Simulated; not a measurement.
# The cost of calculations on SO

SO has 2 atoms, and is taken here with a charge of +1 and with spin multiplicity 6, which need not be its ground state. A run at the CCSD(T)/def2-QZVPP level (127 basis functions) took 4.9 s, on 4 threads of an Arm Neoverse V2.

Neighbour distances: S–O 1.64 Å. Single points, run with an electronic-structure code.

| Method | Basis | Energy (hartree) | Correlation energy (hartree) | Wall time | Hardware | Notes |
| --- | --- | --- | --- | --- | --- | --- |
| PBE | 6-31G (22 functions) | −472.29994 | – | 0.96 s | 1 thread, Arm Neoverse V2 | unrestricted |
| r²SCAN | 6-31G (22 functions) | −472.49252 | – | 2.9 s | 1 thread, Arm Neoverse V2 | unrestricted; also forces |
| HF | 6-31G (22 functions) | −471.68130 | – | 0.15 s | 1 thread, Arm Neoverse V2 | unrestricted |
| B3LYP | 6-31G (22 functions) | −472.56791 | – | 1.1 s | 1 thread, Arm Neoverse V2 | unrestricted |
| CAM-B3LYP | 6-31G (22 functions) | −472.54122 | – | 1.3 s | 1 thread, Arm Neoverse V2 | unrestricted |
| r²SCAN0 | 6-31G (22 functions) | −472.49049 | – | 2.5 s | 1 thread, Arm Neoverse V2 | unrestricted |
| B2PLYP | 6-31G (22 functions) | −472.32922 | – | 1.3 s | 1 thread, Arm Neoverse V2 | 6 frozen orbitals; unrestricted |
| RPA@PBE | 6-31G (22 functions) | −471.82604 | −0.15436 | 2.2 s | 1 thread, Arm Neoverse V2 | 6 frozen orbitals; unrestricted |
| FIC-NEVPT4(SD)(9,8) | 6-31G (22 functions) | −471.75695 | – | 1.4 s | 1 thread, Arm Neoverse V2 | restricted open-shell; density fitting |
| CCSD(T) | 6-31G (22 functions) | −471.75495 | −0.07365 | 0.54 s | 1 thread, Arm Neoverse V2 | 6 frozen orbitals; unrestricted; also forces |
| CCSD(T) | def2-QZVPP (127 functions) | −472.13185 | −0.30916 | 4.9 s | 4 threads, Arm Neoverse V2 | 6 frozen orbitals; unrestricted |
| CCSDT(Q) | 6-31G (22 functions) | −471.75512 | −0.07382 | 2.2 s | 1 thread, Arm Neoverse V2 | 6 frozen orbitals; unrestricted |
| CCSDTQ | 6-31G (22 functions) | −471.75512 | −0.07382 | 25 s | 1 thread, Arm Neoverse V2 | 6 frozen orbitals; unrestricted |
| full CI | 6-31G (22 functions) | −471.75507 | – | 23 s | 1 thread, Arm Neoverse V2 | 6 frozen orbitals; restricted open-shell |

No ratio to PBE/6-31G is drawn for the higher levels, because of different hardware or settings or searches for a lower state. CCSDTQ/6-31G lies 0.17 millihartree below CCSD(T)/6-31G.

The CCSD(T)/def2-QZVPP run was launched with `dft run in.yaml --threads 4 --pin off --events-out ev --progress --plain --max-ram 9574MiB`.

Each time is the wall time of a single run on a shared host, where other jobs can slow it. The program was a development build of December 2026, and later builds may differ in speed. Unless noted, its times include a search for a lower state from other starts. Results belong to these settings; their convergence is not shown here.
